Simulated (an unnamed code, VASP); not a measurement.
# How long does r²SCAN take for CdSi27C26?

The system is a supercell of composition CdSi27C26 with a charge of −2 per cell. A run at the r²SCAN level (54 atoms, 3×3×3 k mesh) needed 2.1 min in the unnamed code, on 1 thread of an Arm Neoverse V2.

Starting cell: 54 atoms, edges of 9.245 Å, angles of 60°, 10.35 Å³ per atom. Relaxation of the atoms, run with VASP 6.6.1. Settings: plane waves to 520 eV with PAW (C, Cd, Si); a 3×3×3 k mesh; no spin polarisation; PBE. Result: no gap.

Cell: 54 atoms, edges of 9.245 Å, angles of 60°, 10.35 Å³ per atom. Its atoms' positions may differ from those above. Single point with forces, stress, populations and field gradients, computed with the unnamed code. Settings: plane waves to 500 eV with PAW; a 3×3×3 k mesh; no spin polarisation. r²SCAN took 2.1 min on 1 thread of an Arm Neoverse V2. Result: no gap, largest force 0.296 eV/Å.

The r²SCAN run was launched with `dft run input.yaml --threads 1 --pin off --max-ram 3072MiB --backend cpu --events-out ev --progress --plain --runs-dir out`.

Times are wall-clock times, each measured once on a shared host, where other jobs can slow it. The unnamed code was a development build of December 2026, and later builds may differ in speed. The results hold for the settings shown, and need not be converged.
